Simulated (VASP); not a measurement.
# The cost of calculations on DyC

The system is a crystal of composition DyC. A run at the r²SCAN level (2 atoms, 12×12×12 k mesh) finished in 29 min in VASP, with 1 MPI rank on an Intel Xeon.

Cell: 2 atoms, space group F-43m, edges of 3.798 Å, angles of 60°, 19.37 Å³ per atom. Single points with populations, run with VASP 6.6.1. Settings: spin-polarised. Each one ran with 1 MPI rank on an Intel Xeon.
- PBE (plane waves to 600 eV with PAW (C, Dy); 6×6×6 mesh): 3.3 min; no gap, pressure 0.6 GPa, net moment 5.39 μB
- r²SCAN (plane waves to 800 eV with PAW (C, Dy); 12×12×12 mesh): 29 min; no gap, pressure 1.4 GPa, net moment 5.95 μB

No cost ratio is given, since the runs differ in settings. The time of r²SCAN includes a first step with PBE, which took 9.1 min.

Each step of the r²SCAN run was launched with `mpirun -np 1 vasp_std > vasp.out`.

Each time is the wall time of a single run on a host shared with other jobs, which makes it rough. Some runs may not have reached the lowest state. Results belong to these settings; their convergence is not shown here.
